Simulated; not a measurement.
# What HF and r²SCAN cost for C6H6BrF

C6H6BrF (SMILES FC1C=CC=C(Br)C1) has 14 atoms, and is taken here as neutral and with spin multiplicity 1. A run at the r²SCAN-D4/def2-SVP level (160 basis functions) needed 8.4 s, on 2 threads of an Intel Xeon at 2.5 GHz (Skylake/Cascade Lake). Every run below took under ten seconds.

Neighbour distances: C–Br 1.90 Å, C–F 1.40 Å, C–C 1.33 to 1.53 Å, C–H 1.08 to 1.10 Å. Single points, run with an electronic-structure code. Hardware for each run: 2 threads of an Intel Xeon at 2.5 GHz (Skylake/Cascade Lake).
- r²SCAN-D4 (def2-SVP, 160 functions; no search from other starts): 8.4 s; energy −2905.46832 hartree, HOMO–LUMO gap 3.61 eV
- HF (STO-3G, 59 functions): 1.6 s; energy −2870.58599 hartree

No cost ratio is given, since the runs differ in settings.

The r²SCAN-D4/def2-SVP run was launched with `dft run input.yaml --threads 2 --pin off --max-ram 5220MiB --events-out events.jsonl --progress --plain --runs-dir runs`.

Times are wall-clock times, each measured once on a host shared with other jobs, which makes it rough. The program was a development build of December 2026, and later builds may differ in speed. Unless noted, its times include a search for a lower state from other starts. The results hold for the settings shown, and need not be converged.
